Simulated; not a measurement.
# How long does CCSDT(Q) take for AlSiO?

AlSiO has 3 atoms, and is taken here with a charge of +1 and with spin multiplicity 5, which need not be its ground state. A run at the CCSDT(Q)/cc-pVTZ level (98 basis functions) finished in 16 s, on one NVIDIA H100 GPU and 2 threads of an AMD EPYC 7R13 (Zen 3).

Neighbour distances: Si–O 1.63 Å, Al–O 1.70 Å. Single points, computed with an electronic-structure code. Settings: cc-pVTZ (98 functions); unrestricted.

| Method | Energy (hartree) | Correlation energy (hartree) | Wall time | Hardware | Notes |
| --- | --- | --- | --- | --- | --- |
| PBE | −606.39331 | – | 1.8 s | 1 × NVIDIA H100 + 2 threads, AMD EPYC 7R13 (Zen 3) |  |
| B97M-V | −606.58683 | – | 13 s | 1 × NVIDIA H100 + 2 threads, AMD EPYC 7R13 (Zen 3) |  |
| r²SCAN | −606.67971 | – | 2.5 s | 1 × NVIDIA H100 + 2 threads, AMD EPYC 7R13 (Zen 3) | also forces |
| HF | −605.41850 | – | 7.0 s | 1 thread, AMD EPYC 7R13 (Zen 3) |  |
| B3LYP | −606.78122 | – | 5.5 s | 1 × NVIDIA H100 + 2 threads, AMD EPYC 7R13 (Zen 3) |  |
| PBE0 | −606.43590 | – | 2.0 s | 1 × NVIDIA H100 + 2 threads, AMD EPYC 7R13 (Zen 3) | also forces |
| ωB97M-V | −606.68358 | – | 6.0 s | 1 × NVIDIA H100 + 2 threads, AMD EPYC 7R13 (Zen 3) | also forces |
| B2PLYP | −606.46927 | – | 4.3 s | 1 × NVIDIA H100 + 2 threads, AMD EPYC 7R13 (Zen 3) | 11 frozen orbitals |
| RPA@PBE | −605.91229 | −0.54681 | 8.5 s | 1 × NVIDIA H100 + 2 threads, AMD EPYC 7R13 (Zen 3) | 11 frozen orbitals |
| CCSD(T) | −605.74161 | −0.32309 | 13 s | 1 × NVIDIA H100 + 2 threads, AMD EPYC 7R13 (Zen 3) | 11 frozen orbitals; also forces |
| CCSDT(Q) | −605.74327 | −0.32475 | 16 s | 1 × NVIDIA H100 + 2 threads, AMD EPYC 7R13 (Zen 3) | 11 frozen orbitals |

No ratio to PBE is drawn for the higher levels, because of different settings or searches for a lower state. CCSDT(Q) lies 1.66 millihartree below CCSD(T).

The CCSDT(Q) run was launched with `dft run in.yaml --threads 2 --pin off --events-out ev --progress --plain --max-ram 16896MiB --backend cuda --devices 0, --max-vram 18GiB`.

Each time is the wall time of a single run on a shared host, where other jobs can slow it. Other jobs may have used the GPU too. The program was a development build of December 2026, and later builds may differ in speed. Unless noted, its times include a search for a lower state from other starts. The results hold for the settings shown, and need not be converged.
